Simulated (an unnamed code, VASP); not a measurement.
# KSnP: results and run times by method

The system is a crystal of composition KSnP. A relaxation of cell and atoms at the r²SCAN+rVV10 level (6 atoms, 6×6×2 k mesh) took 29 min in VASP, with 1 MPI rank on an AMD EPYC (Zen 5).

Starting cell: 6 atoms, space group P6_3/mmc, edges of 4.579, 4.579 and 10.136 Å, angles of 90°, 90° and 120°, 30.68 Å³ per atom. Relaxation of cell and atoms, computed with VASP 6.6.1. Settings: plane waves to 550 eV with PAW (K_sv, P, Sn_d); a 6×6×2 k mesh; no spin polarisation. r²SCAN+rVV10 took 29 min with 1 MPI rank on an AMD EPYC (Zen 5). Result: relaxed volume 30.75 Å³/atom, no gap.

The time of r²SCAN+rVV10 includes a first relaxation with PBE, which took 3.8 min.

Starting cell: 6 atoms, space group P6_3/mmc, edges of 4.582, 4.582 and 10.613 Å, angles of 90°, 90° and 120°, 32.16 Å³ per atom. Relaxation of cell and atoms, computed with the unnamed code. Settings: plane waves to 420 eV with PAW; a 6×6×2 k mesh; no spin polarisation; PBEsol. Result: relaxed volume 30.68 Å³/atom, no gap.

Each step of the r²SCAN+rVV10 run was launched with `mpirun -np 1 vasp_std > vasp.out`.

Times are wall-clock times, each measured once on a host shared with other jobs, which makes it rough. The unnamed code was a development build of December 2026. The results hold for the settings shown, and need not be converged.
